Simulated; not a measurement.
# The cost of calculations on C5H5NOSi

C5H5NOSi (SMILES C#CC(=CC#N)O[SiH3]) has 13 atoms, and is taken here as neutral and with spin multiplicity 1. A run at the r²SCAN-D4/def2-SVP level (141 basis functions) took 1.6 s, on 4 threads of an Arm Neoverse V2. Every run below took under ten seconds.

Neighbour distances include: Si–O 1.64 Å, C–O 1.34 Å, C–N 1.15 Å, C–C 1.20 to 1.42 Å. Single points, run with an electronic-structure code. Each run used 4 threads of an Arm Neoverse V2.

| Method | Basis | Energy (hartree) | Wall time | Notes |
| --- | --- | --- | --- | --- |
| r²SCAN-D4 | def2-SVP (141 functions) | −612.37255 | 1.6 s | no search from other starts |
| HF | STO-3G (49 functions) | −602.99114 | 0.16 s |  |

No ratio is drawn from the two times, since the runs differ in settings.

The r²SCAN-D4/def2-SVP run was launched with `dft run input.yaml --threads 4 --pin off --max-ram 7830MiB --events-out events.jsonl --progress --plain --runs-dir runs`.

Each time is the wall time of a single run on a host shared with other jobs, which makes it rough. The times of the program are those of a development build of December 2026. Unless noted, its times include a search for a lower state from other starts. The results hold for the settings shown, and need not be converged.
